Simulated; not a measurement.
# CH2NOSn: results and run times by method

CH2NOSn has 6 atoms, and is taken here with a charge of +1 and with spin multiplicity 1. A run at the CCSD(T)/def2-SVP level (78 basis functions) took 7.5 s, on 1 thread of an Arm Neoverse V1. Every run below took under a minute.

Neighbour distances: Sn–N 1.93 Å, C–O 1.15 Å, C–N 1.22 Å, Sn–H 1.68 to 1.69 Å. Single points, run with an electronic-structure code. Settings: def2-SVP (78 functions); core potential. Each one ran with 1 thread of an Arm Neoverse V1.

| Method | Energy (hartree) | Correlation energy (hartree) | Wall time | Notes |
| --- | --- | --- | --- | --- |
| PBE | −382.95963 | – | 1.4 s |  |
| SVWN5 | −381.48782 | – | 0.92 s |  |
| r²SCAN | −383.13214 | – | 3.6 s |  |
| HF | −381.27866 | – | 0.93 s |  |
| B3LYP | −383.21296 | – | 2.3 s |  |
| PBE0-D4 | −382.96287 | – | 2.4 s |  |
| ωB97M-V | −383.03957 | – | 10 s |  |
| B2PLYP | −382.71664 | – | 3.9 s | 7 frozen orbitals |
| MP2 | −381.82860 | −0.54994 | 1.1 s | 7 frozen orbitals |
| RPA@PBE | −382.08350 | −0.86131 | 4.8 s | 7 frozen orbitals |
| CCSD(T) | −381.86650 | −0.58784 | 7.5 s | 7 frozen orbitals |

On like hardware and at like settings, ωB97M-V took about 7.2 times as long as PBE, B2PLYP about 2.8 times and MP2 about 0.82 times. A ratio under one can come from fewer iterations or a quieter host. No ratio to PBE is drawn for RPA@PBE or CCSD(T), because of different settings or searches for a lower state. MP2 gives 94 % of the correlation energy of CCSD(T).

The CCSD(T) run was launched with `dft run in.yaml --threads 1 --pin off --max-ram 3480MiB --events-out events.jsonl --progress --plain --runs-dir runs`.

Each time is the wall time of a single run on a host shared with other jobs, which makes it rough. The program was a development build of December 2026, and later builds may differ in speed. Unless noted, its times include a search for a lower state from other starts. The results hold for the settings shown, and need not be converged.
